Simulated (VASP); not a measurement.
# Timings for HoTl: PBE, r²SCAN and more

The system is a crystal of composition HoTl. A run at the r²SCAN level (2 atoms, 9×9×9 k mesh) finished in 11 min in VASP, with 1 MPI rank on an AMD EPYC (Zen 5).

Cell: 2 atoms, space group Pm-3m, edges of 3.735 Å, angles of 90°, 26.05 Å³ per atom. Single points, run with VASP 6.6.1.
- PBE+U (plane waves to 600 eV with PAW (Ho, Tl_d); 8×8×8 mesh; U = 6 eV on Ho; spin-polarised; also populations): 5.9 min with 1 MPI rank on an AMD EPYC 7R13 (Zen 3); no gap, pressure 7.8 GPa, net moment 3.18 μB
- PBEsol+U (plane waves to 600 eV with PAW (Ho, Tl_d); 8×8×8 mesh; U = 6 eV on Ho; no spin polarisation): 95 s with 1 MPI rank on an Intel Xeon; no gap, pressure 2.3 GPa
- r²SCAN (plane waves to 800 eV with PAW (Ho, Tl_d); 9×9×9 mesh; spin-polarised; also populations and fields on a grid): 11 min with 1 MPI rank on an AMD EPYC (Zen 5); no gap, pressure 4.1 GPa, net moment 3.46 μB

No ratio to PBE+U is drawn for r²SCAN, since the runs differ in hardware and settings. The time of r²SCAN includes a first step with PBE, which took 3.3 min.

Starting cell: 2 atoms, space group Pm-3m, edges of 3.832 Å, angles of 90°, 28.14 Å³ per atom. Relaxation of cell and atoms, computed with VASP 6.6.1. Further output: populations. Settings: plane waves to 800 eV with PAW (Ho, Tl_d); a 9×9×9 k mesh; spin-polarised. r²SCAN took 54 min with 1 MPI rank on an Intel Xeon. Result: relaxed volume 28.01 Å³/atom, no gap, net moment 3.46 μB.

The time of r²SCAN includes a first relaxation with PBE, which took 34 min.

Each step of the r²SCAN (single point) run was launched with `mpirun -np 1 vasp_std > vasp.out`.

Times are wall-clock times, each measured once on a shared host, where other jobs can slow it. Some runs may not have reached the lowest state. The results hold for the settings shown, and need not be converged.
